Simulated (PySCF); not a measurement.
# What CAM-B3LYP and PBE0 cost for Li2ClF

Li2ClF has 4 atoms, and is taken here as neutral and with spin multiplicity 1. An NMR calculation at the PBE0/pcSseg-3 level (228 basis functions) finished in 30 s in PySCF, on 1 thread of an Arm Neoverse N1.

Neighbour distances: Li–Cl 2.21 to 2.22 Å, Li–F 1.71 Å, Li–Li 2.38 Å. TDDFT calculation with polarisability, run with PySCF 2.14.0 (with in-house routines). Settings: def2-TZVPD (120 functions); density fitting. CAM-B3LYP (6 singlets and 2 triplets) took 10 s on 1 thread of an Arm Neoverse N1. Result: lowest singlet excitation 6.25 eV, HOMO–LUMO gap 9.00 eV.

The geometry is the same as above. NMR calculation with field gradients, computed with PySCF 2.14.0 (with in-house routines). Settings: pcSseg-3 (228 functions); density fitting. PBE0 took 30 s on 1 thread of an Arm Neoverse N1. Result: HOMO–LUMO gap 7.21 eV.

Times are wall-clock times, each measured once on a shared host, where other jobs can slow it. Results belong to these settings; their convergence is not shown here.
